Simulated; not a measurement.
# GeSiH4F: results and run times by method

GeSiH4F has 7 atoms, and is taken here with a charge of +1 and with spin multiplicity 1. A run at the CCSD(T)/def2-TZVPP level (177 basis functions) took 39 s, on 2 threads of an Intel Xeon Platinum 8259CL (Cascade Lake). Every run below took under a minute.

Neighbour distances: Ge–Si 2.34 Å, Si–H 1.48 to 1.64 Å, F–H 0.93 Å. No bond of normal length joins HF and GeSiH3, which come within 2.26 Å. Single points, run with an electronic-structure code. Settings: def2-TZVPP (177 functions). Each run used 2 threads of an Intel Xeon Platinum 8259CL (Cascade Lake).

| Method | Energy (hartree) | Correlation energy (hartree) | HOMO–LUMO gap (eV) | Wall time | Notes |
| --- | --- | --- | --- | --- | --- |
| PBE-D4 | −2467.92544 | – | – | 2.1 s |  |
| r²SCAN-D4 | −2468.39853 | – | – | 3.6 s |  |
| B3LYP-D4 | −2468.56277 | – | – | 2.9 s |  |
| PBE0-D4 | −2468.00179 | – | 4.43 | 3.0 s |  |
| ωB97M-V | −2468.31039 | – | – | 8.5 s |  |
| CCSD(T) | −2466.48017 | −0.65686 | – | 39 s | 15 frozen orbitals |

At the same numerical settings on the same kind of machine, r²SCAN-D4 took about 1.7 times as long as PBE-D4, ωB97M-V about 4.0 times and CCSD(T) about 18 times.

The CCSD(T) run was launched with `dft run in.yaml --threads 2 --pin off --events-out ev --progress --plain --max-ram 4352MiB`.

Each time is the wall time of a single run on a shared host, where other jobs can slow it. The times of the program are those of a development build of December 2026. Unless noted, its times include a search for a lower state from other starts. The results hold for the settings shown, and need not be converged.
